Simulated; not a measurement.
Timings for AlGeSiHF2: HF and r²SCAN

AlGeSiHF2 (SMILES [F][Al-]1([F])[Si+]=[GeH]1) has 6 atoms, and is taken here as neutral and with spin multiplicity 1. A run at the r²SCAN-D4/def2-SVP level (101 basis functions) finished in 1.6 s, on 1 thread of an Intel Xeon 6975P-C (Granite Rapids).

Neighbour distances include: Ge–Si 2.40 Å, Al–Ge 2.51 Å, Al–Si 2.51 Å, Al–F 1.67 to 1.68 Å. Single points, run with an electronic-structure code. Each run used 1 thread of an Intel Xeon 6975P-C (Granite Rapids).

Method     Basis                     Energy (hartree)  HOMO–LUMO gap (eV)  Wall time  Notes
r²SCAN-D4  def2-SVP (101 functions)  −2808.57380       1.48                1.6 s      no search from other starts
HF         STO-3G (47 functions)     −2772.97903       –                   0.36 s

No ratio is drawn from the two times, since the runs differ in settings.

The r²SCAN-D4/def2-SVP run was launched with:
    dft run input.yaml --threads 1 --pin off --max-ram 2610MiB --events-out events.jsonl --progress --plain --runs-dir runs

Times are wall-clock times, each measured once on a shared host, where other jobs can slow it. The program was a development build of December 2026, and later builds may differ in speed. Unless noted, its times include a search for a lower state from other starts. Results belong to these settings; their convergence is not shown here.
